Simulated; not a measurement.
The cost of calculations on AlH3O2F2

AlH3O2F2 has 8 atoms, and is taken here as neutral and with spin multiplicity 1. A geometry optimisation at the PBE0-D4/6-31G* level (85 basis functions) took 17 s, on 2 threads of an AMD EPYC 9B45 (Zen 5).

Neighbour distances at the start: Al–F 1.65 Å, Al–O 1.69 to 1.75 Å, F–H 0.93 Å, O–H 0.96 Å. No bond of normal length joins AlH2O2F and HF, which come within 2.20 Å. Geometry optimisation, computed with an electronic-structure code. Settings: 6-31G* (85 functions). PBE0-D4 took 17 s on 2 threads of an AMD EPYC 9B45 (Zen 5). Result: energy −594.10999 hartree, dipole 4.12 D.

Neighbour distances at the start: Al–F 1.64 Å, Al–O 1.66 to 1.74 Å, F–H 0.91 Å, O–H 0.94 Å. No bond of normal length joins AlH2O2F and HF, which come within 2.20 Å. Geometry optimisation, computed with an electronic-structure code. Settings: def2-SVP (89 functions). HF took 20 s on 1 thread of an Arm Neoverse V1. Result: energy −592.12110 hartree, dipole 4.08 D.

The PBE0-D4/6-31G* run was launched with:
    dft run input.yaml --threads 2 --pin off --max-ram 3072MiB --backend cpu --events-out ev --progress --plain --runs-dir out

Each time is the wall time of a single run on a shared host, where other jobs can slow it. The program was a development build of December 2026, and later builds may differ in speed. Unless noted, its times include a search for a lower state from other starts. The results hold for the settings shown, and need not be converged.
